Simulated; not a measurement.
# Timings for GeNO: r²SCAN and PBE0

GeNO (SMILES [N]#[Ge][O-]) has 3 atoms, and is taken here with a charge of −1 and with spin multiplicity 3, which need not be its ground state. A run at the PBE0/def2-TZVPD level (131 basis functions) took 13 s, on 1 thread of an Arm Neoverse N1. Every run below took under a minute.

Neighbour distances: Ge–O 1.67 Å, Ge–N 1.66 Å. Single point, computed with an electronic-structure code. Settings: def2-TZVPD (131 functions); unrestricted. PBE0 took 13 s on 1 thread of an Arm Neoverse N1. Result: energy −2206.51522 hartree.

Another geometry was used too. Neighbour distances: Ge–O 1.63 Å, Ge–N 1.63 Å. Single point, run with an electronic-structure code. Settings: def2-SVPD (81 functions); unrestricted; no search from other starts. r²SCAN-D4 took 6.0 s on 1 thread of an Arm Neoverse N1. Result: energy −2206.43496 hartree.

The PBE0/def2-TZVPD run was launched with `dft run input.yaml --threads 1 --pin off --max-ram 2610MiB --events-out events.jsonl --progress --plain --runs-dir runs`.

Each time is the wall time of a single run on a shared host, where other jobs can slow it. The times of the program are those of a development build of December 2026. Unless noted, its times include a search for a lower state from other starts. The results hold for the settings shown, and need not be converged.
